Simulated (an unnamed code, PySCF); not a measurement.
# MgSi2H6: results and run times by method

MgSi2H6 (SMILES [SiH2+][MgH-][SiH3]) has 9 atoms, and is taken here as neutral and with spin multiplicity 1.

Neighbour distances: Mg–Si 2.47 to 2.73 Å, Si–H 1.48 to 1.51 Å, Mg–H 1.78 Å. Single points, computed with the unnamed code. Each one ran with 1 thread of an Arm Neoverse V2.
- r²SCAN-D4 (def2-SVP, 84 functions; no search from other starts): 3.0 s; energy −782.21910 hartree
- HF (STO-3G, 33 functions): 0.14 s; energy −771.68424 hartree

No ratio is drawn from the two times, since the runs differ in settings.

Another geometry was used too. Neighbour distances: Mg–Si 2.55 to 2.62 Å, Si–H 1.45 to 1.58 Å, Mg–H 1.84 Å. The geometry need not be a minimum. NMR calculation, computed with PySCF 2.14.0 (with in-house routines). Settings: pcSseg-1 (94 functions); density fitting; PBE0. Result: mean H shielding 25.26 ppm, HOMO–LUMO gap 2.30 eV.

The r²SCAN-D4/def2-SVP run was launched with `dft run input.yaml --threads 1 --pin off --max-ram 2610MiB --events-out events.jsonl --progress --plain --runs-dir runs`.

Each time is the wall time of a single run on a host shared with other jobs, which makes it rough. The times of the unnamed code are those of a development build of December 2026. Unless noted, its times include a search for a lower state from other starts. The results hold for the settings shown, and need not be converged.
